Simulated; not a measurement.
# What PBE and RPA@PBE cost for C18H15BrTe

C18H15BrTe has 35 atoms, and is taken here as neutral and with spin multiplicity 1. A run at the RPA@PBE/def2-SVP level (385 basis functions) finished in 7.0 s, on one NVIDIA H100 GPU and 2 threads of an AMD EPYC 7R13 (Zen 3), building on an earlier run. Every run below took under a minute.

Neighbour distances: Te–Br 2.84 Å, C–Te 2.15 to 2.24 Å, C–C 1.40 to 1.41 Å, C–H 1.10 Å. Single points, computed with an electronic-structure code. Settings: no search from other starts; core potential; started from an earlier run. Each one ran with one NVIDIA H100 GPU and 2 threads of an AMD EPYC 7R13 (Zen 3).
- PBE-D4 (def2-SVP, 385 functions): 5.5 s; energy −3535.05020 hartree, HOMO–LUMO gap 2.81 eV
- r²SCAN-D4 (def2-TZVP, 746 functions; density fitting): 6.5 s; energy −3537.05000 hartree, HOMO–LUMO gap 3.24 eV
- PBE0-D4 (def2-SVP, 385 functions): 7.0 s; energy −3535.21436 hartree, HOMO–LUMO gap 4.65 eV
- ωB97M-V (def2-TZVP, 746 functions; density fitting): 15 s; energy −3536.89086 hartree, HOMO–LUMO gap 8.44 eV
- MP2 (def2-SVP, 385 functions; 31 frozen orbitals): 5.5 s; energy −3531.61021 hartree, correlation energy −2.73066 hartree
- RPA@PBE (def2-SVP, 385 functions; 31 frozen orbitals): 7.0 s; energy −3532.93431 hartree, correlation energy −4.20703 hartree

No ratio to PBE-D4/def2-SVP is drawn for the higher levels, because of different settings or a start from an earlier run.

The RPA@PBE/def2-SVP run was launched with `dft run in.yaml --threads 2 --pin off --events-out ev --progress --plain --max-ram 22528MiB --backend cuda --devices 0, --max-vram 18GiB`.

Each time is the wall time of a single run on a shared host, where other jobs can slow it. Other jobs may have used the GPU too. The times of the program are those of a development build of December 2026. The results hold for the settings shown, and need not be converged.
